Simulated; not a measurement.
# The cost of calculations on Mg2Zn3Te5

The system is a crystal of composition Mg2Zn3Te5. A run at the r²SCAN level (10 atoms, 6×6×6 k mesh) needed 6.0 min, on 4 threads of an Arm Neoverse V2. Every run below took under ten minutes.

Cell: 10 atoms, space group R3m, edges of 18.483 Å, angles of 13.8°, 31.43 Å³ per atom. Single points with forces and stress, computed with an electronic-structure code. Settings: a 6×6×6 k mesh; no spin polarisation. Hardware for each run: 4 threads of an Arm Neoverse V2.
- PBE (plane waves to 420 eV with PAW): 19 s; gap 1.27 eV, pressure 0.0 GPa, largest force 0.002 eV/Å
- r²SCAN (plane waves to 500 eV with PAW; also bands on a path, DOS, Bader charges, populations and fields on a grid): 6.0 min; gap 1.80 eV, pressure −1.1 GPa, largest force 0.041 eV/Å

No ratio is drawn from the two times, since the runs differ in settings.

The r²SCAN run was launched with `dft run input.yaml --threads 4 --pin off --max-ram 8192MiB --backend cpu --events-out ev --progress --plain --runs-dir out`.

Each time is the wall time of a single run on a shared host, where other jobs can slow it. The times of the program are those of a development build of December 2026. Gaps are read on the k mesh, which can miss the band edges. The results hold for the settings shown, and need not be converged.
